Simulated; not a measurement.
# CH2FLiSi: results and run times by method

CH2FLiSi has 6 atoms, and is taken here as neutral and with spin multiplicity 1. A run at the r²SCAN-D4/def2-SVP level (65 basis functions) took 4.5 s, on 1 thread of an Intel Xeon at 2.5 GHz (Skylake/Cascade Lake). Every run below took under ten seconds.

Neighbour distances include: Si–C 1.72 Å, Li–Si 2.73 Å, Li–F 1.62 Å, Li–C 2.21 Å. Single points, computed with an electronic-structure code. Each run used 1 thread of an Intel Xeon at 2.5 GHz (Skylake/Cascade Lake).

| Method | Basis | Energy (hartree) | Wall time | Notes |
| --- | --- | --- | --- | --- |
| r²SCAN-D4 | def2-SVP (65 functions) | −435.80017 | 4.5 s | no search from other starts |
| HF | STO-3G (26 functions) | −429.35674 | 1.1 s |  |

No ratio is drawn from the two times, since the runs differ in settings. A busy host probably lengthened the run of r²SCAN-D4/def2-SVP.

The r²SCAN-D4/def2-SVP run was launched with `dft run input.yaml --threads 1 --pin off --max-ram 2610MiB --events-out events.jsonl --progress --plain --runs-dir runs`.

Times are wall-clock times, each measured once on a host shared with other jobs, which makes it rough. The times of the program are those of a development build of December 2026. Unless noted, its times include a search for a lower state from other starts. The results hold for the settings shown, and need not be converged.
